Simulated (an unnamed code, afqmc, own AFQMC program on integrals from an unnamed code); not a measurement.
CH3ClFNTa at 9 levels of theory: results, times and hardware

CH3ClFNTa has 8 atoms, and is taken here as neutral and with spin multiplicity 4, which need not be its ground state. A run at the CCSD(T)/def2-TZVPP level (233 basis functions) took 46 s in the unnamed code, on one NVIDIA H100 GPU and 1 thread of an AMD EPYC 7R13 (Zen 3).

Neighbour distances include: Ta–Cl 2.34 Å, Ta–F 1.89 Å, Ta–N 1.94 Å, C–N 1.39 Å. Single points, run with the unnamed code. Settings: unrestricted; core potential. Each run used one NVIDIA H100 GPU and 1 thread of an AMD EPYC 7R13 (Zen 3).

Method   Basis                       Energy (hartree)  Correlation energy (hartree)  Wall time  Notes
PBE      def2-TZVP (188 functions)   −711.50086        –                             7.5 s
r²SCAN   def2-TZVP (188 functions)   −711.78032        –                             8.5 s
B3LYP    def2-TZVP (188 functions)   −711.90610        –                             10 s
PBE0     def2-TZVP (188 functions)   −711.49769        –                             9.0 s
ωB97M-V  def2-TZVP (188 functions)   −711.68778        –                             26 s
B2PLYP   def2-TZVP (188 functions)   −711.41396        –                             14 s       12 frozen orbitals
MP2      def2-QZVPP (412 functions)  −710.59310        −0.97666                      19 s       12 frozen orbitals
CCSD(T)  def2-TZVPP (233 functions)  −710.57416        −0.98053                      46 s       12 frozen orbitals

No ratio to PBE/def2-TZVP is drawn for the higher levels, because of different settings or searches for a lower state.

The geometry is the same as above. Single point, run with afqmc (an in-house AFQMC program). Settings: def2-SVP (107 functions); unrestricted; 31 correlated electrons; integrals made beforehand. AFQMC/CISD (phaseless, with the CISD trial state; statistical error 0.69 millihartree) result: energy −709.94100 hartree.

The CCSD(T)/def2-TZVPP run was launched with:
    dft run in.yaml --threads 1 --pin off --events-out ev --progress --plain --max-ram 16896MiB --backend cuda --devices 0, --max-vram 18GiB

Times are wall-clock times, each measured once on a shared host, where other jobs can slow it. Other jobs may have used the GPU too. The times of the unnamed code are those of a development build of December 2026. Unless noted, its times include a search for a lower state from other starts. Results belong to these settings; their convergence is not shown here.
